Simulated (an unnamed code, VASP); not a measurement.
# The cost of calculations on RbAg3Se2

The system is a crystal of composition RbAg3Se2. A run at the HSE06 level (12 atoms, 4×4×2 k mesh) finished in 4.1 min in the unnamed code, on 4 threads of an AMD EPYC 9R45 (Zen 5).

Cell: 12 atoms, space group C2/m, edges of 8.536, 8.536 and 8.976 Å, angles of 113.1°, 113.1° and 30.4°, 25.17 Å³ per atom. Single points with forces, stress, DOS, Bader charges, populations and fields on a grid, computed with the unnamed code. Settings: no spin polarisation. Each one ran with 4 threads of an AMD EPYC 9R45 (Zen 5).
- r²SCAN (plane waves to 500 eV with PAW (an earlier set); 4×4×4 mesh; also bands on a path): 38 s; gap 0.47 eV, pressure −0.2 GPa, largest force 0.170 eV/Å
- HSE06 (plane waves to 420 eV with PAW (an earlier set); 4×4×2 mesh; also bands on a path): 4.1 min; gap 0.96 eV, pressure 0.4 GPa, largest force 0.301 eV/Å
- PBE0 (plane waves to 420 eV with PAW (an earlier set); 4×4×2 mesh): 2.1 min; gap 1.59 eV, pressure 0.4 GPa, largest force 0.308 eV/Å

No ratio to r²SCAN is drawn for HSE06 or PBE0, since the runs differ in settings.

Starting cell: 12 atoms, space group C2/m, edges of 8.614, 8.614 and 8.854 Å, angles of 113.1°, 113.1° and 29.6°, 24.75 Å³ per atom. Relaxation of cell and atoms, run with the unnamed code. Settings: plane waves to 500 eV with PAW (an earlier set); a 2×2×2 k mesh; no spin polarisation. r²SCAN took 25 s on 4 threads of an AMD EPYC 9R45 (Zen 5). Result: relaxed volume 25.17 Å³/atom, gap 0.45 eV.

Another cell: 12 atoms, space group C2/m, edges of 8.451, 8.451 and 8.849 Å, angles of 112.6°, 112.6° and 29.6°, 23.88 Å³ per atom. Single point with forces and stress, run with VASP 6.6.1. Settings: plane waves to 500 eV with PAW (Ag, Rb_sv, Se); a 6×6×4 k mesh; no spin polarisation; PBEsol. Result: no gap, pressure 0.0 GPa, largest force 0.010 eV/Å.

The HSE06 run was launched with `dft run input.yaml --threads 4 --pin off --max-ram 10240MiB --backend cpu --events-out ev --progress --plain --runs-dir out`.

Times are wall-clock times, each measured once on a shared host, where other jobs can slow it. The unnamed code was a development build of December 2026, and later builds may differ in speed. Gaps are read on the k mesh, which can miss the band edges. The 2×2×2 mesh is coarse, and a denser one would cost more. Results belong to these settings; their convergence is not shown here.
